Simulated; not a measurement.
# C2H8CuP: results and run times by method

C2H8CuP has 12 atoms, and is taken here as neutral and with spin multiplicity 1. A run at the CCSD(T)/def2-TZVP level (192 basis functions) took 56 s, on 4 threads of an Arm Neoverse V1, building on an earlier run. Every run below took under a minute.

Neighbour distances include: Cu–P 2.20 Å, C–P 1.85 Å, Cu–H 1.53 Å, P–H 1.44 Å. Single points, computed with an electronic-structure code. Settings: no search from other starts. Each one ran with 4 threads of an Arm Neoverse V1.

| Method | Basis | Energy (hartree) | Correlation energy (hartree) | HOMO–LUMO gap (eV) | Dipole (D) | Wall time | Notes |
| --- | --- | --- | --- | --- | --- | --- | --- |
| BLYP-D4 | def2-TZVP (192 functions) | −2063.01762 | – | 3.66 | – | 2.1 s | started from an earlier run |
| PBE-D4 | def2-TZVP (192 functions) | −2062.44675 | – | 3.63 | 6.18 | 2.5 s | started from an earlier run; also forces |
| r²SCAN-D4 | def2-TZVP (192 functions) | −2062.86897 | – | 3.98 | – | 4.1 s | started from an earlier run |
| HF | 6-31G (74 functions) | −2059.62431 | – | 10.16 | – | 0.45 s |  |
| B3LYP-D4 | def2-TZVP (192 functions) | −2063.04894 | – | 5.13 | – | 2.8 s | started from an earlier run |
| PBE0-D4 | def2-TZVP (192 functions) | −2062.48273 | – | 5.49 | – | 3.2 s | started from an earlier run |
| ωB97M-V | def2-TZVP (192 functions) | −2062.77448 | – | 9.46 | – | 9.5 s | started from an earlier run |
| PBE-QIDH | def2-TZVP (192 functions) | −2062.08503 | – | – | – | 4.8 s | 16 frozen orbitals; started from an earlier run |
| RPA@PBE | def2-TZVP (192 functions) | −2061.46303 | −1.46145 | – | – | 4.2 s | 16 frozen orbitals; started from an earlier run |
| CCSD(T) | def2-TZVP (192 functions) | −2061.08430 | −0.99873 | – | – | 56 s | 16 frozen orbitals; started from an earlier run |

No ratio to PBE-D4/def2-TZVP is drawn for the higher levels, since the runs differ in settings.

The CCSD(T)/def2-TZVP run was launched with `dft run in.yaml --threads 4 --pin off --events-out ev --progress --plain --max-ram 3916MiB`.

Times are wall-clock times, each measured once on a shared host, where other jobs can slow it. The program was a development build of December 2026, and later builds may differ in speed. The results hold for the settings shown, and need not be converged.
